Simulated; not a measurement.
# C6H8Ge at 2 levels of theory: results, times and hardware

C6H8Ge (SMILES C#CC=CC=[CH][GeH3]) has 15 atoms, and is taken here as neutral and with spin multiplicity 1. A run at the r²SCAN-D4/def2-SVP level (156 basis functions) needed 1.9 s, on 4 threads of an Arm Neoverse V2. Every run below took under ten seconds.

Neighbour distances: Ge–C 1.94 Å, C–C 1.20 to 1.44 Å, Ge–H 1.49 to 1.50 Å, C–H 1.05 to 1.09 Å. Single points, computed with an electronic-structure code. Hardware for each run: 4 threads of an Arm Neoverse V2.

| Method | Basis | Energy (hartree) | Wall time | Notes |
| --- | --- | --- | --- | --- |
| r²SCAN-D4 | def2-SVP (156 functions) | −2309.75088 | 1.9 s | no search from other starts |
| HF | STO-3G (56 functions) | −2280.69526 | 0.24 s |  |

No ratio is drawn from the two times, since the runs differ in settings.

The r²SCAN-D4/def2-SVP run was launched with `dft run input.yaml --threads 4 --pin off --max-ram 7830MiB --events-out events.jsonl --progress --plain --runs-dir runs`.

Times are wall-clock times, each measured once on a shared host, where other jobs can slow it. The times of the program are those of a development build of December 2026. Unless noted, its times include a search for a lower state from other starts. The results hold for the settings shown, and need not be converged.
